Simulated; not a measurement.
# Timings for ZrPbO3: PBE, G₀W₀@PBE and more

The system is a crystal of composition ZrPbO3. A run at the G₀W₀@PBE level (5 atoms, 4×4×4 k mesh) finished in 34 s, on one NVIDIA H100 GPU and 2 threads of an AMD EPYC 7R13 (Zen 3).

Cell: 5 atoms, space group Amm2, edges of 4.134, 4.167 and 4.167 Å, angles of 89.9°, 90° and 90°, 14.36 Å³ per atom. Single points, run with an electronic-structure code. Settings: no spin polarisation.

| Method | Basis | k mesh | Gap (eV) | Pressure (GPa) | Largest force (eV/Å) | Wall time | Hardware | Notes |
| --- | --- | --- | --- | --- | --- | --- | --- | --- |
| PBE | PAW, 420 eV | 6×6×6 | 2.39 | 3.8 | 0.955 | 6.8 s | 2 threads, AMD EPYC 7R13 (Zen 3) | also forces, stress and bands on a path |
| r²SCAN | PAW, 500 eV | 4×4×4 | 2.82 | 0.7 | 1.003 | 5.3 s | 2 threads, Arm Neoverse V1 | also forces and stress |
| HSE06 | PAW, 420 eV | 4×4×4 | 3.42 | −0.6 | 1.019 | 25 s | 1 × NVIDIA H100 + 2 threads, AMD EPYC 7R13 (Zen 3) | also forces, stress and bands on a path |
| PBE0 | PAW, 420 eV | 4×4×4 | 4.09 | −0.6 | 1.024 | 33 s | 1 × NVIDIA H100 + 2 threads, AMD EPYC 7R13 (Zen 3) | also forces, stress and bands on a path |
| G₀W₀@HSE06 | PAW, 420 eV | 4×4×4 | 3.42 | – | – | 53 s | 1 × NVIDIA H100 + 2 threads, AMD EPYC 7R13 (Zen 3) | 163 empty bands; screening to 100 eV; contour deformation |
| G₀W₀@PBE | PAW, 420 eV | 4×4×4 | 2.98 | – | – | 34 s | 1 × NVIDIA H100 + 2 threads, AMD EPYC 7R13 (Zen 3) | 361 empty bands; screening to 170 eV; contour deformation |
| G₀W₀@PBEsol | PAW, 420 eV | 4×4×4 | 3.09 | – | – | 22 s | 1 × NVIDIA H100 + 2 threads, AMD EPYC 7R13 (Zen 3) | 361 empty bands; screening to 170 eV; contour deformation |

No ratio to PBE is drawn for the higher levels, since the runs differ in hardware and settings. The 3.42 eV of G₀W₀@HSE06 is a quasiparticle gap; its starting point has 3.42 eV. The forces show that the atoms are well away from equilibrium.

The starting cell is the same as above. Relaxations of cell and atoms, run with an electronic-structure code. Settings: a 6×6×6 k mesh; no spin polarisation.

| Method | Basis | Relaxed volume (Å³/atom) | Gap (eV) | Wall time | Hardware |
| --- | --- | --- | --- | --- | --- |
| LDA | all-electron LAPW | 14.10 | 2.58 | 4.5 min | 4 threads, Arm Neoverse V2 |
| r²SCAN | PAW, 500 eV | 14.68 | 3.12 | 2.2 min | 2 threads, Arm Neoverse V1 |

No cost ratio is given, since the runs differ in hardware and settings.

The r²SCAN (relaxation) run was launched with `dft run input.yaml --threads 2 --pin off --max-ram 5120MiB --backend cpu --events-out ev --progress --plain --runs-dir out`.

Times are wall-clock times, each measured once on a host shared with other jobs, which makes it rough. Other jobs may have used the GPU too. The program was a development build of December 2026, and later builds may differ in speed. Gaps are read on the k mesh, which can miss the band edges. The results hold for the settings shown, and need not be converged.
